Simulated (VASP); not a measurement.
# Timings for Pb5Bi2Te2S6: PBE and r²SCAN

The system is a crystal of composition Pb5Bi2Te2S6. A run at the r²SCAN level (15 atoms, 8×8×1 k mesh) needed 25 min in VASP, with 1 MPI rank on an Intel Xeon 6975P-C (Granite Rapids).

Cell: 15 atoms, space group P-3m1, edges of 4.243, 4.243 and 27.311 Å, angles of 90°, 90° and 120°, 28.39 Å³ per atom. Single points with forces and stress, run with VASP 6.6.1. Settings: plane waves to 520 eV with PAW (Bi_d, Pb_d, S, Te); an 8×8×1 k mesh; no spin polarisation.
- PBE (also fields on a grid): 17 min with 1 MPI rank on an AMD EPYC 7R43 (Zen 3); gap 0.80 eV, pressure 0.9 GPa, largest force 0.009 eV/Å
- r²SCAN (also field gradients): 25 min with 1 MPI rank on an Intel Xeon 6975P-C (Granite Rapids); gap 0.97 eV, pressure 0.1 GPa, largest force 0.211 eV/Å

No cost ratio is given, since the runs differ in hardware and settings. From PBE to r²SCAN the gap goes from 0.80 to 0.97 eV. The time of r²SCAN includes a first step with PBE, which took 3.8 min. A busy host probably lengthened the run of PBE.

Each step of the r²SCAN run was launched with `mpirun -np 1 vasp_std > vasp.out`.

Each time is the wall time of a single run on a host shared with other jobs, which makes it rough. Gaps are read on the k mesh, which can miss the band edges. The results hold for the settings shown, and need not be converged.
